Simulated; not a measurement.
# Timings for CH14ClFSi4: PBE, CCSD(T) and more

CH14ClFSi4 has 21 atoms, and is taken here as neutral and with spin multiplicity 1. A run at the CCSD(T)/def2-TZVPP level (468 basis functions) finished in 48 s, on one NVIDIA H100 GPU and 4 threads of an AMD EPYC 7R13 (Zen 3). Every run below took under a minute.

Neighbour distances include: Si–Si 2.34 to 2.57 Å, Si–C 1.88 Å, Cl–H 1.31 Å, Si–H 1.47 to 1.74 Å. No bond of normal length joins CH13Si4, HCl and F, which come within 1.31 Å. The geometry comes from a search for a transition state. Single points, computed with an electronic-structure code.

| Method | Basis | Energy (hartree) | Correlation energy (hartree) | HOMO–LUMO gap (eV) | Wall time | Hardware | Notes |
| --- | --- | --- | --- | --- | --- | --- | --- |
| LDA | def2-TZVPP (468 functions) | −1757.37455 | – | – | 7.5 s | 1 × NVIDIA H100 + 4 threads, AMD EPYC 7R13 (Zen 3) |  |
| PBE-D4 | def2-TZVPP (468 functions) | −1763.67607 | – | – | 5.5 s | 1 × NVIDIA H100 + 4 threads, AMD EPYC 7R13 (Zen 3) |  |
| B97M-V | def2-TZVPP (468 functions) | −1764.16350 | – | – | 9.5 s | 1 × NVIDIA H100 + 4 threads, AMD EPYC 7R13 (Zen 3) |  |
| r²SCAN-D4 | def2-TZVPP (468 functions) | −1764.41265 | – | – | 4.8 s | 1 × NVIDIA H100 + 4 threads, AMD EPYC 7R13 (Zen 3) |  |
| HF | STO-3G (69 functions) | −1740.39611 | – | – | 0.50 s | 4 threads, AMD EPYC 7R13 (Zen 3) |  |
| B3LYP-D4 | def2-TZVPP (468 functions) | −1764.75769 | – | – | 6.0 s | 1 × NVIDIA H100 + 4 threads, AMD EPYC 7R13 (Zen 3) |  |
| PBE0-D4 | def2-TZVPP (468 functions) | −1763.83562 | – | 6.64 | 10 s | 1 × NVIDIA H100 + 4 threads, AMD EPYC 7R13 (Zen 3) |  |
| ωB97M-V | def2-TZVPP (468 functions) | −1764.40917 | – | – | 11 s | 1 × NVIDIA H100 + 4 threads, AMD EPYC 7R13 (Zen 3) |  |
| PBE-QIDH | def2-TZVPP (468 functions) | −1763.37290 | – | – | 10 s | 1 × NVIDIA H100 + 4 threads, AMD EPYC 7R13 (Zen 3) | 27 frozen orbitals |
| MP2 | def2-QZVPP (884 functions) | −1762.07641 | −1.30343 | – | 16 s | 1 × NVIDIA H100 + 4 threads, AMD EPYC 7R13 (Zen 3) | 27 frozen orbitals |
| RPA@PBE | def2-TZVPP (468 functions) | −1762.75045 | −2.14783 | – | 7.5 s | 1 × NVIDIA H100 + 4 threads, AMD EPYC 7R13 (Zen 3) | 27 frozen orbitals |
| CCSD(T) | def2-TZVPP (468 functions) | −1762.08465 | −1.36651 | – | 48 s | 1 × NVIDIA H100 + 4 threads, AMD EPYC 7R13 (Zen 3) | 27 frozen orbitals |

No ratio to PBE-D4/def2-TZVPP is drawn for the higher levels, because of different settings or a GPU on a shared host.

The CCSD(T)/def2-TZVPP run was launched with `dft run in.yaml --threads 4 --pin off --events-out ev --progress --plain --max-ram 66560MiB --backend cuda --devices 0, --max-vram 37GiB`.

Times are wall-clock times, each measured once on a shared host, where other jobs can slow it. Other jobs may have used the GPU too. The program was a development build of December 2026, and later builds may differ in speed. Unless noted, its times include a search for a lower state from other starts. The results hold for the settings shown, and need not be converged.
